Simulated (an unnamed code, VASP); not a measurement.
# Al4SbP3: results and run times by method

The system is a crystal of composition Al4SbP3. A run at the HSE06 level (8 atoms, 4×4×4 k mesh) finished in 2.0 min in the unnamed code, on 4 threads of an Arm Neoverse V2.

Cell: 8 atoms, space group I-42m, edges of 6.906 Å, angles of 131.7°, 131.7° and 70.7°, 22.49 Å³ per atom. Single points with forces, stress and bands on a path, computed with the unnamed code. Settings: no spin polarisation. Each one ran with 4 threads of an Arm Neoverse V2.

| Method | Basis | k mesh | Gap (eV) | Pressure (GPa) | Largest force (eV/Å) | Wall time | Notes |
| --- | --- | --- | --- | --- | --- | --- | --- |
| PBE | PAW, 420 eV | 6×6×6 | 1.12 | 1.3 | 0.056 | 8.6 s |  |
| r²SCAN | PAW, 500 eV | 6×6×6 | 1.42 | 0.0 | 0.001 | 11 s |  |
| HSE06 | PAW, 420 eV | 4×4×4 | 1.74 | −0.2 | 0.008 | 2.0 min |  |
| PBE0 | PAW, 420 eV | 4×4×4 | 2.39 | −0.3 | 0.011 | 1.9 min | also fields on a grid |

No ratio to PBE is drawn for r²SCAN, HSE06 or PBE0, since the runs differ in settings.

Starting cell: 8 atoms, space group I-42m, edges of 6.944 Å, angles of 131.7°, 131.7° and 70.7°, 22.87 Å³ per atom. Relaxation of cell and atoms, run with VASP 6.6.1. Settings: plane waves to 550 eV with PAW (Al, P, Sb); a 6×6×6 k mesh; no spin polarisation. Result: relaxed volume 22.45 Å³/atom, gap 1.40 eV.

The HSE06 run was launched with `dft run input.yaml --threads 4 --pin off --max-ram 6451MiB --backend cpu --events-out ev --progress --plain --runs-dir out`.

Times are wall-clock times, each measured once on a host shared with other jobs, which makes it rough. The times of the unnamed code are those of a development build of December 2026. Gaps are read on the k mesh, which can miss the band edges. The results hold for the settings shown, and need not be converged.
